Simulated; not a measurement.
# How long does CCSD(T) take for CH3F2Ga?

CH3F2Ga (SMILES [CH3][Ga]([F])[F]) has 7 atoms, and is taken here as neutral and with spin multiplicity 3, which need not be its ground state. A run at the CCSD(T)/def2-SVP level (89 basis functions) needed 3.6 min, on 1 thread of an Arm Neoverse V2.

Neighbour distances: Ga–F 1.75 Å, Ga–C 1.93 Å, C–H 1.09 Å. Single points, computed with an electronic-structure code. Settings: def2-SVP (89 functions); unrestricted. Each one ran with 1 thread of an Arm Neoverse V2.

| Method | Energy (hartree) | Correlation energy (hartree) | Wall time | Notes |
| --- | --- | --- | --- | --- |
| PBE | −2163.34447 | – | 22 s |  |
| SVWN5 | −2159.21762 | – | 11 s |  |
| r²SCAN | −2163.75842 | – | 48 s |  |
| HF | −2161.14299 | – | 16 s |  |
| B3LYP | −2163.91893 | – | 27 s |  |
| PBE0 | −2163.37165 | – | 22 s |  |
| ωB97X | −2163.84143 | – | 1.9 min |  |
| B2PLYP | −2163.29548 | – | 33 s | 12 frozen orbitals |
| MP2 | −2161.85184 | −0.70885 | 23 s | 12 frozen orbitals |
| CCSD(T) | −2161.88565 | −0.74266 | 3.6 min | 12 frozen orbitals |

No ratio to PBE is drawn for the higher levels, because of different settings or searches for a lower state. MP2 gives 95 % of the correlation energy of CCSD(T). The T1 diagnostic reaches 0.057, so coupled cluster is less dependable here than usual.

The CCSD(T) run was launched with `dft run input.yaml --threads 1 --pin off --max-ram 2610MiB --events-out events.jsonl --progress --plain --runs-dir runs`.

Each time is the wall time of a single run on a host shared with other jobs, which makes it rough. The program was a development build of December 2026, and later builds may differ in speed. Unless noted, its times include a search for a lower state from other starts. The results hold for the settings shown, and need not be converged.
